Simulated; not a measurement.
# Timings for La3Si2S8I: PBE and r²SCAN

The system is a periodic cell of composition La3Si2S8I. A run at the r²SCAN level (28 atoms, 4×4×3 k mesh) finished in 5.4 min, on 1 thread of an Intel Xeon Platinum 8488C (Sapphire Rapids). Every run below took under ten minutes.

Starting cell: 28 atoms, space group C2/c, edges of 8.975, 8.975 and 10.931 Å, angles of 97.1°, 97.1° and 52.3°, 24.66 Å³ per atom. Relaxation of the atoms, computed with an electronic-structure code. Further output: populations and field gradients. Settings: plane waves to 420 eV with PAW; a 4×4×3 k mesh; no spin polarisation. PBE took 5.2 min on 1 thread of an Intel Xeon Platinum 8488C (Sapphire Rapids). Result: gap 2.55 eV.

Cell: 28 atoms, space group C2/c, edges of 8.975, 8.975 and 10.931 Å, angles of 97.1°, 97.1° and 52.3°, 24.66 Å³ per atom. Single point with forces, stress, populations and field gradients, computed with an electronic-structure code. Settings: plane waves to 500 eV with PAW; a 4×4×3 k mesh; no spin polarisation. r²SCAN took 5.4 min on 1 thread of an Intel Xeon Platinum 8488C (Sapphire Rapids). Result: gap 2.98 eV, pressure 0.5 GPa, largest force 0.289 eV/Å.

The r²SCAN run was launched with `dft run input.yaml --threads 1 --pin off --max-ram 3072MiB --backend cpu --events-out ev --progress --plain --runs-dir out`.

Times are wall-clock times, each measured once on a host shared with other jobs, which makes it rough. The program was a development build of December 2026, and later builds may differ in speed. Gaps are read on the k mesh, which can miss the band edges. Results belong to these settings; their convergence is not shown here.
